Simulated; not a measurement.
What PBE and CCSD(T) cost for C3H14AlNSi

C3H14AlNSi has 20 atoms, and is taken here as neutral and with spin multiplicity 1. A run at the CCSD(T)/def2-TZVPP level needed 11 s, on one NVIDIA H100 GPU and 2 threads of an AMD EPYC 7R13 (Zen 3).

Neighbour distances include: Si–N 1.80 Å, Al–N 2.11 Å, Al–C 1.98 to 1.99 Å, Si–H 1.48 to 1.49 Å. Single points, run with an electronic-structure code. Settings: def2-TZVPP.

Method     Energy (hartree)  Dipole (D)  Wall time  Hardware                                            Notes
LDA        −705.69637        4.16        1.0 s      8 threads, AMD EPYC 9R45 (Zen 5)                    also forces
PBE-D4     −709.03478        4.21        1.3 s      8 threads, AMD EPYC 9R45 (Zen 5)                    also forces
B97M-V     −709.43182        4.26        3.7 s      8 threads, AMD EPYC 9R45 (Zen 5)                    also forces
r²SCAN-D4  −709.40908        4.30        2.0 s      8 threads, AMD EPYC 9R45 (Zen 5)                    also forces
B3LYP-D4   −709.65511        4.37        2.6 s      8 threads, AMD EPYC 9R45 (Zen 5)                    also forces
PBE0-D4    −709.12149        4.32        2.5 s      8 threads, AMD EPYC 9R45 (Zen 5)                    also forces
ωB97M-V    −709.41633        4.37        5.0 s      8 threads, AMD EPYC 9R45 (Zen 5)                    also forces
B2PLYP     −709.16060        –           2.9 s      8 threads, AMD EPYC 9R45 (Zen 5)
MP2        −708.19169        –           2.1 s      8 threads, AMD EPYC 9R45 (Zen 5)
CCSD(T)    −708.31144        –           11 s       1 × NVIDIA H100 + 2 threads, AMD EPYC 7R13 (Zen 3)

At the same numerical settings on the same kind of machine, r²SCAN-D4 took about 1.5 times as long as PBE-D4, and ωB97M-V about 3.7 times. No ratio to PBE-D4 is drawn for B2PLYP, MP2 or CCSD(T), since the runs differ in hardware or settings.

The MP2 run was launched with:
    dft run input.yaml --threads 8 --pin off --max-ram 18432MiB --backend cpu --events-out ev --progress --plain --runs-dir out

Each time is the wall time of a single run on a shared host, where other jobs can slow it. Other jobs may have used the GPU too. The program was a development build of December 2026, and later builds may differ in speed. Unless noted, its times include a search for a lower state from other starts. Results belong to these settings; their convergence is not shown here.
